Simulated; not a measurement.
VH4S4 at 8 levels of theory: results, times and hardware

VH4S4 has 9 atoms, and is taken here with a charge of −1 and with spin multiplicity 3, which need not be its ground state. A run at the RPA@PBE/def2-TZVPD level (268 basis functions) finished in 12 s, on 4 threads of an Intel Xeon 6975P-C (Granite Rapids), building on an earlier run. Every run below took under a minute.

Neighbour distances: V–S 2.32 Å, S–H 1.35 Å. Single points, computed with an electronic-structure code. Settings: unrestricted; no search from other starts. Hardware for each run: 4 threads of an Intel Xeon 6975P-C (Granite Rapids).

Method      Basis                       Energy (hartree)  Correlation energy (hartree)  Wall time  Notes
PBE-D4      def2-TZVPD (268 functions)  −2538.57744       –                             4.8 s      started from an earlier run
r²SCAN-D4   def2-TZVPD (268 functions)  −2539.34774       –                             12 s       started from an earlier run
HF          def2-TZVPD (268 functions)  −2535.61557       –                             28 s       started from an earlier run
B3LYP-D4    6-31G (87 functions)        −2539.26431       –                             2.8 s
PBE0-D4     def2-TZVPD (268 functions)  −2538.70991       –                             18 s       started from an earlier run; also forces
r²SCANh-D4  def2-TZVPD (268 functions)  −2539.32292       –                             21 s       started from an earlier run
MP2         def2-TZVPD (268 functions)  −2536.68991       −1.07431                      14 s       25 frozen orbitals; started from an earlier run
RPA@PBE     def2-TZVPD (268 functions)  −2537.31970       −1.86113                      12 s       25 frozen orbitals; started from an earlier run

No ratio to PBE-D4/def2-TZVPD is drawn for the higher levels, because of different settings or a start from an earlier run.

The RPA@PBE/def2-TZVPD run was launched with:
    dft run in.yaml --threads 4 --pin off --events-out ev --progress --plain --max-ram 8704MiB

Times are wall-clock times, each measured once on a host shared with other jobs, which makes it rough. The times of the program are those of a development build of December 2026. The results hold for the settings shown, and need not be converged.
